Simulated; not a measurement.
# CH5Si2 at 6 levels of theory: results, times and hardware

CH5Si2 has 8 atoms, and is taken here with a charge of −1 and with spin multiplicity 1. A run at the CCSD(T)/def2-TZVPPD level (218 basis functions) needed 47 s, on 2 threads of an Arm Neoverse V2.

Neighbour distances: Si–C 1.77 to 1.81 Å, Si–H 1.50 to 1.55 Å, C–H 1.09 Å. Single points, computed with an electronic-structure code. Settings: def2-TZVPPD (218 functions). Each run used 2 threads of an Arm Neoverse V2.

| Method | Energy (hartree) | Correlation energy (hartree) | HOMO–LUMO gap (eV) | Wall time | Notes |
| --- | --- | --- | --- | --- | --- |
| PBE-D4 | −619.75752 | – | – | 2.5 s |  |
| r²SCAN-D4 | −620.02971 | – | – | 4.8 s |  |
| B3LYP-D4 | −620.17324 | – | – | 3.1 s |  |
| PBE0-D4 | −619.81709 | – | 4.40 | 3.2 s |  |
| ωB97M-V | −620.03781 | – | – | 11 s |  |
| CCSD(T) | −619.12616 | −0.49533 | – | 47 s | 11 frozen orbitals |

With matching settings and hardware, r²SCAN-D4 took about 1.9 times as long as PBE-D4, ωB97M-V about 4.3 times and CCSD(T) about 19 times.

The CCSD(T) run was launched with `dft run in.yaml --threads 2 --pin off --events-out ev --progress --plain --max-ram 4352MiB`.

Each time is the wall time of a single run on a shared host, where other jobs can slow it. The times of the program are those of a development build of December 2026. Unless noted, its times include a search for a lower state from other starts. Results belong to these settings; their convergence is not shown here.
